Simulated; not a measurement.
# How long does MP2 take for C4H12MgN2?

C4H12MgN2 has 19 atoms, and is taken here with a charge of +1 and with spin multiplicity 2. A run at the MP2/def2-QZVPP level (765 basis functions) finished in 37 s, on one NVIDIA H100 GPU and 2 threads of an AMD EPYC 7R13 (Zen 3). Every run below took under a minute.

Neighbour distances: Mg–N 1.90 Å, C–N 1.44 Å, C–H 1.10 Å. Single points, computed with an electronic-structure code. Settings: unrestricted. Hardware for each run: one NVIDIA H100 GPU and 2 threads of an AMD EPYC 7R13 (Zen 3).

| Method | Basis | Energy (hartree) | Correlation energy (hartree) | Wall time | Notes |
| --- | --- | --- | --- | --- | --- |
| PBE-D4 | def2-TZVPP (386 functions) | −468.61015 | – | 11 s |  |
| r²SCAN-D4 | def2-TZVPP (386 functions) | −468.89436 | – | 14 s |  |
| B3LYP-D4 | def2-TZVPP (386 functions) | −469.12632 | – | 13 s |  |
| PBE0-D4 | def2-TZVPP (386 functions) | −468.64791 | – | 17 s |  |
| ωB97M-V | def2-TZVPP (386 functions) | −468.90165 | – | 35 s |  |
| B2PLYP | def2-TZVPP (386 functions) | −468.75000 | – | 43 s | 7 frozen orbitals |
| MP2 | def2-TZVPP (386 functions) | −468.10999 | −1.28025 | 11 s | 7 frozen orbitals |
| MP2 | def2-QZVPP (765 functions) | −468.24447 | −1.39198 | 37 s | 7 frozen orbitals |

No ratio to PBE-D4/def2-TZVPP is drawn for the higher levels, because of different settings or searches for a lower state.

The MP2/def2-QZVPP run was launched with `dft run in.yaml --threads 2 --pin off --events-out ev --progress --plain --max-ram 20480MiB --backend cuda --devices 0, --max-vram 18GiB`.

Each time is the wall time of a single run on a shared host, where other jobs can slow it. Other jobs may have used the GPU too. The times of the program are those of a development build of December 2026. Unless noted, its times include a search for a lower state from other starts. Results belong to these settings; their convergence is not shown here.
